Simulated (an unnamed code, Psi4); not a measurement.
# CHO3 at 3 levels of theory: results, times and hardware

CHO3 (SMILES [O]C(=O)O) has 5 atoms, and is taken here as neutral and with spin multiplicity 2.

Neighbour distances at the start: C–O 1.26 to 1.33 Å, O–H 0.98 Å. Geometry optimisations, run with the unnamed code. Settings: def2-SVP (61 functions); unrestricted. Each one ran with 1 thread of an Arm Neoverse V2.

| Method | Energy (hartree) | Dipole (D) | Wall time |
| --- | --- | --- | --- |
| PBE-D4 | −263.87627 | 2.81 | 7.2 s |
| ωB97X-V | −264.03908 | 2.75 | 73 s |

No cost ratio is given, because of possibly different numbers of steps.

Another geometry was used too. Neighbour distances: C–O 1.23 to 1.43 Å, O–H 0.96 Å. Single point, computed with Psi4 1.11. Settings: cc-pwCVDZ (77 functions); unrestricted; density fitting for correlation; MP2 (no frozen orbitals). Result: energy −263.78508 hartree, correlation energy −0.77766 hartree.

The MP2/cc-pwCVDZ run was launched with `python calc.py`.

Times are wall-clock times, each measured once on a shared host, where other jobs can slow it. The times of the unnamed code are those of a development build of December 2026. Unless noted, its times include a search for a lower state from other starts. Results belong to these settings; their convergence is not shown here.
